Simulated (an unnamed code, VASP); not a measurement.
Mg32O32F: results and run times by method

The system is a supercell of composition Mg32O32F with a charge of +1 per cell. A run at the HSE06 level (65 atoms, 1×1×1 shifted k mesh) took 46 s in the unnamed code, on one NVIDIA H100 GPU and 2 threads of an AMD EPYC 7R13 (Zen 3).

Cell: 65 atoms, edges of 8.429 Å, angles of 90°, 9.21 Å³ per atom. Single points with forces, populations and analysis of states, computed with the unnamed code. Settings: a 1×1×1 shifted k mesh; no spin polarisation; symmetry off. Each one ran with one NVIDIA H100 GPU and 2 threads of an AMD EPYC 7R13 (Zen 3).

Method  Basis        Gap (eV)  Largest force (eV/Å)  Wall time
LDA     PAW, 420 eV  0.86      0.052                 16 s
PBE     PAW, 420 eV  0.89      0.122                 9.6 s
r²SCAN  PAW, 500 eV  1.06      0.323                 17 s
HSE06   PAW, 420 eV  1.95      1.814                 46 s
PBE0    PAW, 420 eV  2.70      1.883                 39 s

No ratio to PBE is drawn for r²SCAN, HSE06 or PBE0, because of different settings or a GPU on a shared host. The gap is 1.06 eV wider with HSE06 than with PBE.

Cell: 65 atoms, edges of 8.429 Å, angles of 90°, 9.21 Å³ per atom. Its atoms' positions may differ from those above. Single points with forces and stress, computed with VASP 6.6.1. Settings: a 1×1×1 shifted k mesh; no spin polarisation; symmetry off. Hardware for each run: 1 MPI rank on an AMD EPYC (Zen 5).

Method  Basis                   Largest force (eV/Å)  Notes
PBE     PAW (F, Mg, O), 520 eV  0.124
r²SCAN  PAW (F, Mg, O), 580 eV  0.061
PBE0    PAW (F, Mg, O), 520 eV  0.527                 PRECFOCK = Fast; also fields on a grid

The HSE06 run was launched with:
    dft run in.yaml --threads 2 --pin off --max-ram 30400MiB --runs-dir r --events-out ev --progress --plain --backend cuda --devices 0, --max-vram 18GiB

Times are wall-clock times, each measured once on a host shared with other jobs, which makes it rough. Other jobs may have used the GPU too. The times of the unnamed code are those of a development build of December 2026. Gaps lie between the cell's highest filled and lowest empty level on the k mesh. The 1×1×1 mesh is coarse, and a denser one would cost more. Results belong to these settings; their convergence is not shown here.
